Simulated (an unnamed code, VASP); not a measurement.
# How long does r²SCAN take for BeGa17N18?

The system is a supercell of composition BeGa17N18 with a charge of −1 per cell. A relaxation of the atoms at the r²SCAN level (36 atoms, 2×2×2 shifted k mesh) needed 88 s in the unnamed code, on 8 threads of an Intel Xeon at 2.5 GHz (Skylake/Cascade Lake).

Starting cell: 36 atoms, edges of 7.567 Å, angles of 78.2°, 11.37 Å³ per atom. Relaxation of the atoms, computed with the unnamed code. Settings: plane waves to 500 eV with PAW; a 2×2×2 shifted k mesh; no spin polarisation. r²SCAN took 88 s on 8 threads of an Intel Xeon at 2.5 GHz (Skylake/Cascade Lake). Result: gap 3.69 eV.

Another structure of this composition: 36 atoms, edges of 7.653 Å, angles of 78.2°, 11.76 Å³ per atom. Single point with forces, stress and fields on a grid, run with VASP 6.6.1. Settings: plane waves to 520 eV with PAW (Be, Ga_d, N); a 2×2×2 shifted k mesh; no spin polarisation; PBE, with 1 MPI rank on an AMD EPYC (Zen 5). Result: largest force 0.011 eV/Å.

The r²SCAN run was launched with `dft run input.yaml --threads 8 --pin off --max-ram 20480MiB --backend cpu --events-out ev --progress --plain --runs-dir out`.

Each time is the wall time of a single run on a host shared with other jobs, which makes it rough. The unnamed code was a development build of December 2026, and later builds may differ in speed. Gaps lie between the cell's highest filled and lowest empty level on the k mesh. Results belong to these settings; their convergence is not shown here.
